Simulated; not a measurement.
# The cost of calculations on CH5B3

CH5B3 has 9 atoms, and is taken here with a charge of +1 and with spin multiplicity 2. A run at the r²SCAN-D4/def2-SVP level (81 basis functions) finished in 6.3 s, on 1 thread of an Arm Neoverse N1.

Neighbour distances: B–C 1.49 to 1.60 Å, B–B 1.52 to 1.92 Å, C–H 1.09 Å, B–H 1.15 to 1.18 Å. Single points, computed with an electronic-structure code. Settings: unrestricted. Hardware for each run: 1 thread of an Arm Neoverse N1.
- r²SCAN-D4 (def2-SVP, 81 functions; no search from other starts): 6.3 s; energy −115.05809 hartree
- HF (STO-3G, 25 functions): 0.32 s; energy −113.06009 hartree

No cost ratio is given, since the runs differ in settings.

The r²SCAN-D4/def2-SVP run was launched with `dft run input.yaml --threads 1 --pin off --max-ram 2610MiB --events-out events.jsonl --progress --plain --runs-dir runs`.

Times are wall-clock times, each measured once on a shared host, where other jobs can slow it. The program was a development build of December 2026, and later builds may differ in speed. Unless noted, its times include a search for a lower state from other starts. The results hold for the settings shown, and need not be converged.
